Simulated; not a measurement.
# What r²SCAN and MP2 cost for Si2NHClF2

Si2NHClF2 (SMILES F[SiH]=[N+]=[Si](F)Cl) has 7 atoms, and is taken here with a charge of +1 and with spin multiplicity 1. A run at the MP2/def2-TZVPP level (233 basis functions) finished in 14 s, on 1 thread of an Intel Xeon Platinum 8259CL (Cascade Lake).

Neighbour distances: Si–Cl 1.97 Å, Si–F 1.58 Å, Si–N 1.60 Å, Si–H 1.46 Å. Single points, computed with an electronic-structure code. Each one ran with 1 thread of an Intel Xeon Platinum 8259CL (Cascade Lake).

| Method | Basis | Energy (hartree) | Correlation energy (hartree) | HOMO–LUMO gap (eV) | Wall time | Notes |
| --- | --- | --- | --- | --- | --- | --- |
| PBE0 | def2-TZVPD (258 functions) | −1293.62764 | – | 7.48 | 22 s | also forces |
| MP2 | def2-TZVPP (233 functions) | −1292.43472 | −1.07276 | – | 14 s | 18 frozen orbitals |
| CCSD(T) | def2-SVP (101 functions) | −1291.51306 | −0.86466 | – | 14 s | 18 frozen orbitals |

No ratio to PBE0/def2-TZVPD is drawn for MP2/def2-TZVPP or CCSD(T)/def2-SVP, since the runs differ in settings.

Another geometry was used too. Neighbour distances: Si–Cl 1.92 Å, Si–F 1.58 Å, Si–N 1.64 to 1.65 Å, Si–H 1.43 Å. Single point, run with an electronic-structure code. Settings: def2-SVP (101 functions); no search from other starts. r²SCAN-D4 took 3.0 s on 1 thread of an Intel Xeon Platinum 8259CL (Cascade Lake). Result: energy −1293.37453 hartree, HOMO–LUMO gap 4.69 eV.

The MP2/def2-TZVPP run was launched with `dft run input.yaml --threads 1 --pin off --max-ram 2610MiB --events-out events.jsonl --progress --plain --runs-dir runs`.

Times are wall-clock times, each measured once on a shared host, where other jobs can slow it. The times of the program are those of a development build of December 2026. Unless noted, its times include a search for a lower state from other starts. The results hold for the settings shown, and need not be converged.
